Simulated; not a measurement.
# What PBE and RPA@PBE cost for Ge6Bi

Ge6Bi has 7 atoms, and is taken here with a charge of +1 and with spin multiplicity 1. A run at the RPA@PBE/def2-SVP level (218 basis functions) finished in 17 s, on 4 threads of an Arm Neoverse V1, building on an earlier run. Every run below took under a minute.

Neighbour distances: Ge–Bi 2.86 to 3.33 Å, Ge–Ge 2.47 to 2.93 Å. Single points, run with an electronic-structure code. Settings: no search from other starts; core potential; started from an earlier run. Each one ran with 4 threads of an Arm Neoverse V1.
- PBE-D4 (def2-SVP, 218 functions): 6.0 s; energy −12673.21724 hartree, HOMO–LUMO gap 1.14 eV
- r²SCAN-D4 (def2-TZVP, 338 functions): 28 s; energy −12676.63351 hartree, HOMO–LUMO gap 1.26 eV
- PBE0-D4 (def2-SVP, 218 functions): 15 s; energy −12673.46582 hartree, HOMO–LUMO gap 2.34 eV
- MP2 (def2-SVP, 218 functions; 58 frozen orbitals): 22 s; energy −12665.47915 hartree, correlation energy −1.47889 hartree
- RPA@PBE (def2-SVP, 218 functions; 58 frozen orbitals): 17 s; energy −12665.89695 hartree, correlation energy −2.01402 hartree

No ratio to PBE-D4/def2-SVP is drawn for the higher levels, because of different settings or a start from an earlier run.

The RPA@PBE/def2-SVP run was launched with `dft run in.yaml --threads 4 --pin off --events-out ev --progress --plain --max-ram 4787MiB`.

Times are wall-clock times, each measured once on a host shared with other jobs, which makes it rough. The times of the program are those of a development build of December 2026. Results belong to these settings; their convergence is not shown here.
